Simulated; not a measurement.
SiH3SO at 6 levels of theory: results, times and hardware

SiH3SO (SMILES [SiH2]OS) has 6 atoms, and is taken here as neutral and with spin multiplicity 2. A run at the CCSD(T)/def2-TZVPP level (157 basis functions) needed 77 s, on 2 threads of an Intel Xeon Platinum 8259CL (Cascade Lake). Every run below took under five minutes.

Neighbour distances: S–O 1.66 Å, Si–O 1.67 Å, S–H 1.35 Å, Si–H 1.49 Å. Single points, computed with an electronic-structure code. Settings: def2-TZVPP (157 functions); unrestricted. Each one ran with 2 threads of an Intel Xeon Platinum 8259CL (Cascade Lake).

Method     Energy (hartree)  Correlation energy (hartree)  Wall time  Notes
PBE-D4     −764.31937        –                             3.9 s
r²SCAN-D4  −764.62679        –                             8.0 s
B3LYP-D4   −764.76546        –                             6.5 s
PBE0-D4    −764.37642        –                             6.5 s
ωB97M-V    −764.64480        –                             18 s
CCSD(T)    −763.66574        −0.57285                      77 s       11 frozen orbitals

No ratio to PBE-D4 is drawn for the higher levels, because of different settings or searches for a lower state.

The CCSD(T) run was launched with:
    dft run in.yaml --threads 2 --pin off --events-out ev --progress --plain --max-ram 4352MiB

Times are wall-clock times, each measured once on a host shared with other jobs, which makes it rough. The times of the program are those of a development build of December 2026. Unless noted, its times include a search for a lower state from other starts. Results belong to these settings; their convergence is not shown here.
